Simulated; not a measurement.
# How long does PBE0 take for WO2ClF?

WO2ClF has 5 atoms, and is taken here with a charge of −1 and with spin multiplicity 2. A run at the PBE0/def2-TZVPD level (209 basis functions) finished in 4.5 s, on 2 threads of an Intel Xeon 6975P-C (Granite Rapids). Every run below took under a minute.

Neighbour distances: W–Cl 2.25 Å, W–F 1.85 Å, W–O 1.69 Å. Single point, computed with an electronic-structure code. Settings: ANO-RCC-VTZP (228 functions); unrestricted; no search from other starts. B97 took 33 s on 4 threads of an Arm Neoverse V2. Result: energy −16855.67530 hartree.

Another geometry was used too. Neighbour distances: W–Cl 2.27 Å, W–F 1.86 Å, W–O 1.69 Å. Single point, computed with an electronic-structure code. Settings: def2-TZVPD (209 functions); unrestricted; no search from other starts; core potential. PBE0 took 4.5 s on 2 threads of an Intel Xeon 6975P-C (Granite Rapids). Result: energy −777.56065 hartree.

The PBE0/def2-TZVPD run was launched with `dft run input.yaml --threads 2 --pin off --max-ram 5220MiB --events-out events.jsonl --progress --plain --runs-dir runs`.

Times are wall-clock times, each measured once on a shared host, where other jobs can slow it. The times of the program are those of a development build of December 2026. Results belong to these settings; their convergence is not shown here.
